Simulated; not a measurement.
# The cost of calculations on C6H22N4SiSn

C6H22N4SiSn has 34 atoms, and is taken here as neutral and with spin multiplicity 3, which need not be its ground state. A run at the PBE0-D4/def2-TZVP level (529 basis functions) finished in 14 s, on one NVIDIA H100 GPU and 2 threads of an AMD EPYC 7R13 (Zen 3). Every run below took under a minute.

Neighbour distances include: Sn–N 2.06 to 2.07 Å, Si–N 1.75 Å, C–N 1.45 Å, Si–H 1.50 to 1.51 Å. Single points, run with an electronic-structure code. Settings: def2-TZVP (529 functions); unrestricted; no search from other starts; density fitting; core potential. Each run used one NVIDIA H100 GPU and 2 threads of an AMD EPYC 7R13 (Zen 3).

| Method | Energy (hartree) | Wall time | Notes |
| --- | --- | --- | --- |
| PBE-D4 | −964.01759 | 9.0 s | started from an earlier run |
| r²SCAN-D4 | −964.52969 | 16 s | started from an earlier run |
| PBE0-D4 | −964.08384 | 14 s |  |

No ratio to PBE-D4 is drawn for r²SCAN-D4 or PBE0-D4, because of different settings or a start from an earlier run.

The PBE0-D4 run was launched with `dft run in.yaml --threads 2 --pin off --events-out ev --progress --plain --max-ram 32768MiB --backend cuda --devices 0, --max-vram 18GiB`.

Each time is the wall time of a single run on a host shared with other jobs, which makes it rough. Other jobs may have used the GPU too. The times of the program are those of a development build of December 2026. Results belong to these settings; their convergence is not shown here.
